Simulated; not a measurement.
# BNH5SCl at 2 levels of theory: results, times and hardware

BNH5SCl has 9 atoms, and is taken here as neutral and with spin multiplicity 1. A geometry optimisation at the PBE0/cc-pVDZ level (89 basis functions) needed 25 s, on 2 threads of an Arm Neoverse V2. Every run below took under a minute.

Neighbour distances at the start include: B–S 1.87 Å, B–N 1.39 Å, Cl–H 1.34 Å, S–H 1.36 Å. No bond of normal length joins BNH4S and HCl, which come within 2.58 Å. Geometry optimisation, run with an electronic-structure code. Settings: cc-pVDZ (89 functions). PBE0 took 25 s on 2 threads of an Arm Neoverse V2. Result: energy −940.69560 hartree, dipole 4.06 D.

Neighbour distances at the start include: B–S 1.88 Å, B–N 1.39 Å, Cl–H 1.32 Å, S–H 1.34 Å. No bond of normal length joins BNH4S and HCl, which come within 2.60 Å. Geometry optimisation, computed with an electronic-structure code. Settings: def2-SVP (89 functions). HF took 23 s on 1 thread of an Arm Neoverse V2. Result: energy −938.82555 hartree, dipole 3.37 D.

The PBE0/cc-pVDZ run was launched with `dft run input.yaml --threads 2 --pin off --max-ram 3072MiB --backend cpu --events-out ev --progress --plain --runs-dir out`.

Each time is the wall time of a single run on a shared host, where other jobs can slow it. The times of the program are those of a development build of December 2026. Unless noted, its times include a search for a lower state from other starts. The results hold for the settings shown, and need not be converged.
